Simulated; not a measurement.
# Timings for Cs7: PBE, RPA@PBE and more

Cs7 has 7 atoms, and is taken here with a charge of −1 and with spin multiplicity 1. A run at the RPA@PBE/def2-TZVPD level (224 basis functions) finished in 22 s, on 4 threads of an Arm Neoverse V1, building on an earlier run.

Neighbour distances: Cs–Cs 4.91 to 6.07 Å. Single points, run with an electronic-structure code. Settings: def2-TZVPD (224 functions); no search from other starts; core potential; started from an earlier run. Each run used 4 threads of an Arm Neoverse V1.

| Method | Energy (hartree) | Correlation energy (hartree) | HOMO–LUMO gap (eV) | Wall time | Notes |
| --- | --- | --- | --- | --- | --- |
| PBE | −141.16681 | – | 0.45 | 11 s | also forces |
| revPBE | −141.33108 | – | 0.45 | 11 s |  |
| r²SCAN | −141.15392 | – | 0.49 | 24 s |  |
| B3LYP | −141.15045 | – | 0.89 | 16 s |  |
| BHLYP | −140.66526 | – | 1.51 | 16 s |  |
| PBE0 | −141.10462 | – | 0.98 | 16 s |  |
| MP2 | −139.84516 | −0.85578 | – | 9.0 s | no frozen orbitals |
| RPA@PBE | −140.27688 | −1.31522 | – | 22 s | no frozen orbitals |

No ratio to PBE is drawn for the higher levels, since the runs differ in settings.

The RPA@PBE run was launched with `dft run in.yaml --threads 4 --pin off --events-out ev --progress --plain --max-ram 4787MiB`.

Each time is the wall time of a single run on a shared host, where other jobs can slow it. The times of the program are those of a development build of December 2026. Results belong to these settings; their convergence is not shown here.
